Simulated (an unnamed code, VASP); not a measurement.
# The cost of calculations on K3TaS4

The system is a periodic cell of composition K3TaS4. A run at the r²SCAN level (32 atoms, 3×3×3 k mesh) took 4.1 min in the unnamed code, on 1 thread of an Arm Neoverse V2.

Cell: 32 atoms, space group Pnma, edges of 9.315, 10.849 and 9.407 Å, angles of 90°, 29.71 Å³ per atom. Single points with forces, stress, populations and field gradients, run with the unnamed code. Settings: a 3×3×3 k mesh; no spin polarisation. Each run used 1 thread of an Arm Neoverse V2.
- PBE (plane waves to 420 eV with PAW): 1.9 min; gap 2.77 eV, pressure 0.6 GPa, largest force 0.021 eV/Å
- r²SCAN (plane waves to 500 eV with PAW): 4.1 min; gap 3.10 eV, pressure −0.4 GPa, largest force 0.222 eV/Å

No cost ratio is given, since the runs differ in settings.

The cell is the same as above. Single point with forces, stress and field gradients, computed with VASP 6.6.1. Settings: plane waves to 440 eV with PAW (K_sv, S, Ta_pv); a 3×3×3 k mesh; no spin polarisation. r²SCAN result: gap 3.10 eV, pressure −0.4 GPa, largest force 0.202 eV/Å.

The r²SCAN (unnamed code) run was launched with `dft run input.yaml --threads 1 --pin off --max-ram 3072MiB --backend cpu --events-out ev --progress --plain --runs-dir out`.

Times are wall-clock times, each measured once on a shared host, where other jobs can slow it. The times of the unnamed code are those of a development build of December 2026. Gaps are read on the k mesh, which can miss the band edges. Results belong to these settings; their convergence is not shown here.
